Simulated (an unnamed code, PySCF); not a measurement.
# The cost of calculations on C6H6F2Si

C6H6F2Si (SMILES C#C[Si]1(F)CC=C1CF) has 15 atoms, and is taken here as neutral and with spin multiplicity 1.

Neighbour distances include: Si–F 1.62 Å, Si–C 1.84 to 1.92 Å, C–F 1.38 Å, C–C 1.20 to 1.51 Å. Single points, run with the unnamed code. Each run used 4 threads of an Arm Neoverse V1.
- r²SCAN-D4 (def2-SVP, 160 functions; no search from other starts): 3.3 s; energy −720.71563 hartree
- HF (STO-3G, 55 functions): 0.38 s; energy −709.51271 hartree

No ratio is drawn from the two times, since the runs differ in settings.

Neighbour distances include: Si–F 1.62 Å, Si–C 1.84 to 1.92 Å, C–F 1.38 Å, C–C 1.20 to 1.51 Å. NMR calculation with field gradients, computed with PySCF 2.14.0 (with in-house routines). Settings: pcSseg-1 (190 functions); density fitting; PBE0. Result: mean C shielding 82.9 ppm, mean H shielding 27.69 ppm, HOMO–LUMO gap 6.95 eV.

The r²SCAN-D4/def2-SVP run was launched with `dft run input.yaml --threads 4 --pin off --max-ram 7830MiB --events-out events.jsonl --progress --plain --runs-dir runs`.

Times are wall-clock times, each measured once on a shared host, where other jobs can slow it. The unnamed code was a development build of December 2026, and later builds may differ in speed. Unless noted, its times include a search for a lower state from other starts. The results hold for the settings shown, and need not be converged.
